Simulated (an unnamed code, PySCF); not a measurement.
# Al2SiH4ClF: results and run times by method

Al2SiH4ClF has 9 atoms, and is taken here as neutral and with spin multiplicity 1. A run at the CCSD(T)/def2-TZVPP level (255 basis functions) finished in 2.2 min in the unnamed code, on 4 threads of an Arm Neoverse V2.

Neighbour distances include: Al–Cl 2.22 to 2.51 Å, Al–Si 2.43 to 2.49 Å, Si–F 1.61 Å, Si–H 1.49 Å. Single points, computed with the unnamed code. Hardware for each run: 4 threads of an Arm Neoverse V2.

| Method | Basis | Energy (hartree) | Correlation energy (hartree) | HOMO–LUMO gap (eV) | Dipole (D) | Wall time | Notes |
| --- | --- | --- | --- | --- | --- | --- | --- |
| LDA | def2-TZVPP (255 functions) | −1331.57851 | – | 2.50 | – | 1.8 s |  |
| revPBE-D4 | def2-TZVPP (255 functions) | −1336.72315 | – | 2.66 | – | 2.8 s |  |
| B97M-V | def2-TZVPP (255 functions) | −1336.65488 | – | 2.95 | – | 12 s |  |
| r²SCAN-D4 | def2-TZVPP (255 functions) | −1336.84005 | – | 2.98 | 2.47 | 7.0 s | also forces |
| CAM-B3LYP-D4 | def2-TZVPP (255 functions) | −1337.00213 | – | 6.50 | – | 5.5 s |  |
| HSE06-D4 | def2-TZVPP (255 functions) | −1336.36791 | – | 3.56 | – | 4.8 s |  |
| PBE0-D4 | def2-TZVPP (255 functions) | −1336.39898 | – | 4.32 | – | 4.4 s |  |
| PBE-QIDH | def2-TZVPP (255 functions) | −1336.03288 | – | – | – | 7.5 s | 21 frozen orbitals |
| MP2 | def2-QZVPP (457 functions) | −1335.05005 | −0.78017 | – | – | 24 s | 21 frozen orbitals |
| RPA@PBE | def2-TZVPP (255 functions) | −1335.39132 | −1.23644 | – | – | 6.5 s | 21 frozen orbitals |
| CCSD(T) | def2-TZVPP (255 functions) | −1335.02867 | −0.79938 | – | – | 2.2 min | 21 frozen orbitals |

With matching settings and hardware, PBE-QIDH/def2-TZVPP took about 4.3 times as long as LDA/def2-TZVPP, RPA@PBE/def2-TZVPP about 3.7 times and CCSD(T)/def2-TZVPP about 73 times. No ratio to LDA/def2-TZVPP is drawn for r²SCAN-D4/def2-TZVPP or MP2/def2-QZVPP, since the runs differ in settings.

Neighbour distances include: Al–Cl 2.22 to 2.51 Å, Al–Si 2.43 to 2.49 Å, Si–F 1.61 Å, Si–H 1.49 Å. Single points, run with PySCF 2.14.0. Hardware for each run: 1 thread of an Intel Xeon at 2.7 GHz.

| Method | Basis | Energy (hartree) | Correlation energy (hartree) | HOMO–LUMO gap (eV) | Dipole (D) | Notes |
| --- | --- | --- | --- | --- | --- | --- |
| BP86 | def2-SVPD (154 functions) | −1336.55715 | – | 2.67 | 2.38 | also forces |
| HF | def2-SVP (106 functions) | −1333.66544 | – | 9.42 | 2.93 | also forces |
| PBE0 | def2-SVP (106 functions) | −1335.82825 | – | 4.33 | 2.59 | also forces |
| MP2 | 6-31G (69 functions) | −1334.21465 | −0.28005 | – | – | 21 frozen orbitals; also forces |
| CCSD(T) | def2-SVP (106 functions) | −1334.27052 | −0.60508 | – | – | 21 frozen orbitals |

The CCSD(T)/def2-TZVPP run was launched with `dft run in.yaml --threads 4 --pin off --events-out ev --progress --plain --max-ram 10444MiB`.

Each time is the wall time of a single run on a host shared with other jobs, which makes it rough. The times of the unnamed code are those of a development build of December 2026. Unless noted, its times include a search for a lower state from other starts. Results belong to these settings; their convergence is not shown here.
